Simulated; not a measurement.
# How long does r²SCAN take for C2H9GeO2?

C2H9GeO2 (SMILES CC=[O+][GeH3].O) has 14 atoms, and is taken here with a charge of +1 and with spin multiplicity 1. A run at the r²SCAN-D4/def2-SVP level (133 basis functions) needed 4.2 s, on 2 threads of an Intel Xeon at 2.5 GHz (Skylake/Cascade Lake). Every run below took under ten seconds.

Neighbour distances include: Ge–O 1.97 Å, C–O 1.23 Å, C–C 1.46 Å, Ge–H 1.49 to 1.51 Å. No bond of normal length joins C2H7GeO and H2O, which come within 2.51 Å. Single points, run with an electronic-structure code. Hardware for each run: 2 threads of an Intel Xeon at 2.5 GHz (Skylake/Cascade Lake).

| Method | Basis | Energy (hartree) | Wall time | Notes |
| --- | --- | --- | --- | --- |
| r²SCAN-D4 | def2-SVP (133 functions) | −2308.24540 | 4.2 s | no search from other starts |
| HF | STO-3G (47 functions) | −2279.30519 | 0.74 s |  |

No ratio is drawn from the two times, since the runs differ in settings.

The r²SCAN-D4/def2-SVP run was launched with `dft run input.yaml --threads 2 --pin off --max-ram 4350MiB --events-out events.jsonl --progress --plain --runs-dir runs`.

Times are wall-clock times, each measured once on a shared host, where other jobs can slow it. The times of the program are those of a development build of December 2026. Unless noted, its times include a search for a lower state from other starts. Results belong to these settings; their convergence is not shown here.
